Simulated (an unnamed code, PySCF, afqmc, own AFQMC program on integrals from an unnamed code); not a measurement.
CH3Cl3OTi

CH3Cl3OTi (SMILES C[O][Ti]([Cl])([Cl])[Cl]) has 9 atoms, and is taken here as neutral and with spin multiplicity 1.

Neighbour distances: Ti–Cl 2.19 Å, Ti–O 1.72 Å, C–O 1.39 Å, C–H 1.09 Å. Single points, run with the unnamed code. Settings: def2-TZVPP (294 functions).

Method     Energy (hartree)  Correlation energy (hartree)  HOMO–LUMO gap (eV)  Dipole (D)  Wall time  Hardware                    Notes
LDA        −2338.18414       –                             3.89                –           1.2 s      8 threads, Arm Neoverse V2
revPBE-D4  −2345.20793       –                             3.98                –           2.0 s      8 threads, Arm Neoverse V2
B97M-V     −2344.97775       –                             4.39                –           9.0 s      8 threads, Arm Neoverse V2
r²SCAN-D4  −2345.39901       –                             4.32                3.77        5.5 s      8 threads, Arm Neoverse V2  also forces
BHLYP-D4   −2345.46047       –                             8.41                –           3.8 s      8 threads, Arm Neoverse V2
HSE06-D4   −2344.74331       –                             5.38                –           3.9 s      8 threads, Arm Neoverse V2
PBE0-D4    −2344.78041       –                             6.16                –           3.5 s      8 threads, Arm Neoverse V2
B2PLYP     −2344.93015       –                             –                   –           6.0 s      8 threads, Arm Neoverse V2  22 frozen orbitals
MP2        −2343.13497       −1.41846                      –                   –           8.0 s      4 threads, Arm Neoverse V2  22 frozen orbitals
RPA@PBE    −2343.83789       −2.25154                      –                   –           6.0 s      8 threads, Arm Neoverse V2  22 frozen orbitals
CCSD(T)    −2343.25311       −1.53660                      –                   –           5.6 min    8 threads, Arm Neoverse V2  22 frozen orbitals

On like hardware and at like settings, B2PLYP took about 4.8 times as long as LDA, RPA@PBE about 4.8 times and CCSD(T) about 270 times. No ratio to LDA is drawn for r²SCAN-D4 or MP2, since the runs differ in hardware or settings. MP2 gives 92 % of the correlation energy of CCSD(T).

Another geometry was used too. Neighbour distances: Ti–Cl 2.18 Å, Ti–O 1.71 Å, C–O 1.39 Å, C–H 1.10 Å. Single points, run with the unnamed code. Each one ran with one NVIDIA H100 GPU and 1 thread of an AMD EPYC 7R13 (Zen 3).

Method   Basis                       Energy (hartree)  Correlation energy (hartree)  Wall time  Notes
PBE      def2-TZVP (236 functions)   −2344.65432       –                             2.0 s      unrestricted
r²SCAN   def2-TZVP (236 functions)   −2345.39110       –                             2.9 s      unrestricted
PBE0     def2-TZVP (236 functions)   −2344.76618       –                             2.2 s      unrestricted
B2PLYP   def2-TZVP (236 functions)   −2344.82902       –                             2.7 s      26 frozen orbitals; unrestricted
CCSD(T)  def2-TZVPP (294 functions)  −2342.96449       −1.24881                      5.5 s      26 frozen orbitals

No ratio to PBE/def2-TZVP is drawn for the higher levels, because of different settings or searches for a lower state.

The geometry is the same as just above. Single point, computed with afqmc (an in-house AFQMC program). Settings: def2-SVP (128 functions); 38 correlated electrons; integrals made beforehand. AFQMC/HF (phaseless, with the HF trial state; statistical error 3.27 millihartree) result: energy −2341.95323 hartree.

Neighbour distances: Ti–Cl 2.19 Å, Ti–O 1.72 Å, C–O 1.39 Å, C–H 1.09 Å. Single points, run with PySCF 2.14.0. Settings: density fitting. Each run used 2 threads of an Intel Xeon Platinum 8375C (Ice Lake).

Method     Basis                       Energy (hartree)  Correlation energy (hartree)  HOMO–LUMO gap (eV)  Dipole (D)  Notes
PBE-D4     def2-TZVPP (294 functions)  −2344.66966       –                             3.96                3.72
r²SCAN-D4  def2-TZVPP (294 functions)  −2345.39940       –                             4.32                3.77
B3LYP-D4   def2-TZVPP (294 functions)  −2345.64113       –                             5.65                3.68
B2PLYP     def2-TZVPP (294 functions)  −2344.93011       –                             –                   –           22 frozen orbitals
MP2        def2-TZVPP (294 functions)  −2343.13470       −1.41831                      –                   –           22 frozen orbitals
CCSD(T)    def2-SVP (128 functions)    −2342.10945       −1.13089                      –                   –           22 frozen orbitals

The AFQMC/HF/def2-SVP run was launched with:
    afqmc ham --method phaseless --trial hf --walkers 2200 --populations 20 --least-time 40 --time-step 0.005 --steps-per-block 20 --equilibration-blocks 160 --max-blocks 4000 --target-error 0.00185 --factor-cut 1e-05 --seed 7581 --taylor-order 6

Each time is the wall time of a single run on a shared host, where other jobs can slow it. The unnamed code was a development build of December 2026, and later builds may differ in speed. Unless noted, its times include a search for a lower state from other starts. Results belong to these settings; their convergence is not shown here.
